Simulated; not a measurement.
# CH2AlS: results and run times by method

CH2AlS (SMILES [C]1=[S+][AlH2-]1) has 5 atoms, and is taken here as neutral and with spin multiplicity 2. A run at the r²SCAN-D4/def2-SVP level (60 basis functions) took 5.1 s, on 1 thread of an AMD EPYC (Zen 3). Every run below took under ten seconds.

Neighbour distances: Al–S 2.53 Å, C–S 1.61 Å, Al–C 1.97 Å, Al–H 1.54 Å. Single points, computed with an electronic-structure code. Settings: unrestricted. Each run used 1 thread of an AMD EPYC (Zen 3).

| Method | Basis | Energy (hartree) | Wall time | Notes |
| --- | --- | --- | --- | --- |
| r²SCAN-D4 | def2-SVP (60 functions) | −679.52325 | 5.1 s | no search from other starts |
| HF | STO-3G (25 functions) | −670.65022 | 1.0 s |  |

No cost ratio is given, since the runs differ in settings. ⟨S²⟩ of the unrestricted determinant reaches 1.17, against 0.75 for a pure spin state.

The r²SCAN-D4/def2-SVP run was launched with `dft run input.yaml --threads 1 --pin off --max-ram 2610MiB --events-out events.jsonl --progress --plain --runs-dir runs`.

Each time is the wall time of a single run on a host shared with other jobs, which makes it rough. The program was a development build of December 2026, and later builds may differ in speed. Unless noted, its times include a search for a lower state from other starts. Results belong to these settings; their convergence is not shown here.
